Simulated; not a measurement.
# How long does CCSD(T) take for GaN2H5?

GaN2H5 has 8 atoms, and is taken here with a charge of +1 and with spin multiplicity 2. A run at the CCSD(T)/def2-QZVPP level (353 basis functions) took 65 s, on one NVIDIA H100 GPU and 2 threads of an AMD EPYC 7R13 (Zen 3). Every run below took under five minutes.

Neighbour distances: Ga–N 1.82 Å, Ga–H 1.55 Å, N–H 1.00 Å. Single points, run with an electronic-structure code. Settings: unrestricted.

| Method | Basis | Energy (hartree) | Correlation energy (hartree) | Wall time | Hardware | Notes |
| --- | --- | --- | --- | --- | --- | --- |
| PBE-D4 | def2-TZVPP (180 functions) | −2036.71142 | – | 4.8 s | 2 threads, AMD EPYC 7R13 (Zen 3) |  |
| r²SCAN-D4 | def2-TZVPP (180 functions) | −2037.06502 | – | 11 s | 2 threads, AMD EPYC 7R13 (Zen 3) |  |
| B3LYP-D4 | def2-TZVPP (180 functions) | −2037.19272 | – | 3.9 s | 2 threads, AMD EPYC 7R13 (Zen 3) |  |
| PBE0-D4 | def2-TZVPP (180 functions) | −2036.74896 | – | 3.4 s | 2 threads, AMD EPYC 7R13 (Zen 3) |  |
| ωB97M-V | def2-TZVPP (180 functions) | −2036.96229 | – | 28 s | 2 threads, AMD EPYC 7R13 (Zen 3) |  |
| B2PLYP | def2-TZVPP (180 functions) | −2036.67350 | – | 20 s | 2 threads, AMD EPYC 7R13 (Zen 3) | 11 frozen orbitals |
| CCSD(T) | def2-TZVPP (180 functions) | −2035.51900 | −0.66516 | 6.0 s | 1 × NVIDIA H100 + 2 threads, AMD EPYC 7R13 (Zen 3) | 11 frozen orbitals |
| CCSD(T) | def2-QZVPP (353 functions) | −2035.82264 | −0.92224 | 65 s | 1 × NVIDIA H100 + 2 threads, AMD EPYC 7R13 (Zen 3) | 11 frozen orbitals |

No ratio to PBE-D4/def2-TZVPP is drawn for the higher levels, because of different hardware or settings or searches for a lower state. The T1 diagnostic reaches 0.055, so coupled cluster is less dependable here than usual.

The CCSD(T)/def2-QZVPP run was launched with `dft run in.yaml --threads 2 --pin off --events-out ev --progress --plain --max-ram 22528MiB --backend cuda --devices 0, --max-vram 18GiB`.

Times are wall-clock times, each measured once on a shared host, where other jobs can slow it. Other jobs may have used the GPU too. The program was a development build of December 2026, and later builds may differ in speed. Unless noted, its times include a search for a lower state from other starts. Results belong to these settings; their convergence is not shown here.
